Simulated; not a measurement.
# Si2N2H7OCl at 8 levels of theory: results, times and hardware

Si2N2H7OCl (SMILES N[SiH2]O[SiH](N)Cl) has 13 atoms, and is taken here as neutral and with spin multiplicity 1. A run at the CCSD(T)/def2-TZVPP level (317 basis functions) finished in 12 s, on one NVIDIA H100 GPU and 2 threads of an AMD EPYC 7R13 (Zen 3). Every run below took under a minute.

Neighbour distances include: Si–Cl 2.08 Å, Si–O 1.62 to 1.64 Å, Si–N 1.70 to 1.71 Å, Si–H 1.47 to 1.48 Å. Single points, computed with an electronic-structure code. Hardware for each run: one NVIDIA H100 GPU and 2 threads of an AMD EPYC 7R13 (Zen 3).

| Method | Basis | Energy (hartree) | Correlation energy (hartree) | HOMO–LUMO gap (eV) | Dipole (D) | Wall time | Notes |
| --- | --- | --- | --- | --- | --- | --- | --- |
| PBE-D4 | def2-TZVPP (317 functions) | −1227.76592 | – | 5.99 | 2.95 | 7.0 s | also forces |
| r²SCAN-D4 | def2-TZVPP (317 functions) | −1228.29378 | – | 6.92 | 2.97 | 4.9 s | also forces |
| B3LYP-D4 | def2-TZVPP (317 functions) | −1228.54992 | – | 7.70 | 2.90 | 8.0 s | also forces |
| PBE0-D4 | def2-TZVPP (317 functions) | −1227.87222 | – | 8.27 | – | 2.9 s |  |
| ωB97X-V | def2-TZVPP (317 functions) | −1228.25097 | – | 12.62 | – | 8.0 s |  |
| B2PLYP | def2-TZVPP (317 functions) | −1227.96696 | – | – | – | 4.9 s | 18 frozen orbitals |
| MP2 | def2-QZVPP (591 functions) | −1226.78681 | −1.18095 | – | – | 10 s | 18 frozen orbitals |
| CCSD(T) | def2-TZVPP (317 functions) | −1226.75248 | −1.18810 | – | – | 12 s | 18 frozen orbitals |

No ratio to PBE-D4/def2-TZVPP is drawn for the higher levels, because of different settings or a GPU on a shared host.

The CCSD(T)/def2-TZVPP run was launched with `dft run in.yaml --threads 2 --pin off --events-out ev --progress --plain --max-ram 32768MiB --backend cuda --devices 0, --max-vram 18GiB`.

Times are wall-clock times, each measured once on a shared host, where other jobs can slow it. Other jobs may have used the GPU too. The times of the program are those of a development build of December 2026. Unless noted, its times include a search for a lower state from other starts. Results belong to these settings; their convergence is not shown here.
